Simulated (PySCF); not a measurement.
# The cost of calculations on C10H16

C10H16 (SMILES C#CC1CCCCC(C)C1) has 26 atoms, and is taken here as neutral and with spin multiplicity 1. A run at the B3LYP/6-31G* level (172 basis functions) took 19 s in PySCF, on 1 thread of an Intel Xeon Platinum 8488C (Sapphire Rapids).

Neighbour distances: C–C 1.20 to 1.54 Å, C–H 1.06 to 1.10 Å. NMR calculation, run with PySCF 2.14.0 (with in-house routines). Settings: 6-31G* (172 functions); density fitting. ωB97X took 55 s on 1 thread of an Intel Xeon Platinum 8488C (Sapphire Rapids). Result: mean C shielding 159.2 ppm, mean H shielding 30.73 ppm, HOMO–LUMO gap 13.81 eV.

Another geometry was used too. Neighbour distances: C–C 1.20 to 1.54 Å, C–H 1.05 to 1.10 Å. Single point, run with PySCF 2.14.0 (with in-house routines). Settings: 6-31G* (172 functions); density fitting. B3LYP took 19 s on 1 thread of an Intel Xeon Platinum 8488C (Sapphire Rapids). Result: energy −390.62406 hartree, HOMO–LUMO gap 8.56 eV, dipole 0.87 D.

Each time is the wall time of a single run on a host shared with other jobs, which makes it rough. The results hold for the settings shown, and need not be converged.
